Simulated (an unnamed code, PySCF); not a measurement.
# How long does PBE0 take for C4H6Na?

C4H6Na has 11 atoms, and is taken here with a charge of +1 and with spin multiplicity 1. A run at the PBE0-D3(BJ)/def2-TZVP level (192 basis functions) needed 6.2 s in PySCF, on 1 thread of an Intel Xeon Platinum 8581C (Emerald Rapids).

Neighbour distances: Na–C 2.67 to 2.68 Å, C–C 1.35 to 1.56 Å, C–H 1.10 Å. Single points, computed with PySCF 2.14.0 (with in-house routines). Settings: def2-TZVP (192 functions); density fitting. Each run used 1 thread of an Intel Xeon Platinum 8581C (Emerald Rapids).

| Method | Energy (hartree) | HOMO–LUMO gap (eV) | Wall time |
| --- | --- | --- | --- |
| PBE-D3(BJ) | −317.81260 | 4.71 | 13 s |
| LC-ωPBE | −317.96398 | 10.63 | 11 s |
| PBE0-D3(BJ) | −317.85009 | 6.48 | 6.2 s |
| ωB97X-D3(BJ) | −318.23733 | 10.21 | 7.2 s |

On like hardware and at like settings, PBE0-D3(BJ) took about 0.48 times as long as PBE-D3(BJ). A ratio under one can come from fewer iterations or a quieter host.

Another geometry was used too. Neighbour distances: Na–C 2.53 to 2.54 Å, C–C 1.34 to 1.55 Å, C–H 1.08 to 1.09 Å. Single point, computed with the unnamed code. Settings: def2-SVP (101 functions); no search from other starts. r²SCAN-D4 result: energy −317.77922 hartree.

The r²SCAN-D4/def2-SVP run was launched with `dft run input.yaml --threads 2 --pin off --max-ram 4350MiB --events-out events.jsonl --progress --plain --runs-dir runs`.

Each time is the wall time of a single run on a host shared with other jobs, which makes it rough. Results belong to these settings; their convergence is not shown here.
